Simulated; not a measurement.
# How long does CCSD(T) take for C2H5NOSi?

C2H5NOSi has 10 atoms, and is taken here as neutral and with spin multiplicity 1. A run at the CCSD(T)/def2-TZVPP level (236 basis functions) needed 78 s, on 4 threads of an Arm Neoverse V2. Every run below took under five minutes.

Neighbour distances include: Si–O 1.73 Å, Si–N 1.76 Å, Si–C 1.84 to 2.05 Å, C–O 1.37 Å. Single points, run with an electronic-structure code. Each one ran with 4 threads of an Arm Neoverse V2.

| Method | Basis | Energy (hartree) | Correlation energy (hartree) | HOMO–LUMO gap (eV) | Dipole (D) | Wall time | Notes |
| --- | --- | --- | --- | --- | --- | --- | --- |
| PBE-D4 | def2-TZVPP (236 functions) | −498.42317 | – | 5.05 | 1.96 | 1.9 s | also forces |
| r²SCAN-D4 | def2-TZVPP (236 functions) | −498.67654 | – | 5.61 | 1.96 | 3.2 s | also forces |
| B3LYP-D4 | def2-TZVPP (236 functions) | −498.84695 | – | 7.14 | 1.90 | 3.0 s | also forces |
| PBE0-D4 | def2-TZVPP (236 functions) | −498.45835 | – | 7.66 | – | 2.0 s |  |
| ωB97X-V | def2-TZVPP (236 functions) | −498.70248 | – | 12.41 | – | 5.5 s |  |
| B2PLYP | def2-TZVPP (236 functions) | −498.53311 | – | – | – | 3.7 s | 9 frozen orbitals |
| MP2 | def2-QZVPP (448 functions) | −497.97615 | −0.93801 | – | – | 14 s | 9 frozen orbitals |
| CCSD(T) | def2-TZVPP (236 functions) | −497.96139 | −0.94232 | – | – | 78 s | 9 frozen orbitals |

At the same numerical settings on the same kind of machine, r²SCAN-D4/def2-TZVPP took about 1.7 times as long as PBE-D4/def2-TZVPP, and B3LYP-D4/def2-TZVPP about 1.6 times. No ratio to PBE-D4/def2-TZVPP is drawn for the other higher levels, since the runs differ in settings.

The CCSD(T)/def2-TZVPP run was launched with `dft run in.yaml --threads 4 --pin off --events-out ev --progress --plain --max-ram 10444MiB`.

Times are wall-clock times, each measured once on a host shared with other jobs, which makes it rough. The times of the program are those of a development build of December 2026. Unless noted, its times include a search for a lower state from other starts. Results belong to these settings; their convergence is not shown here.
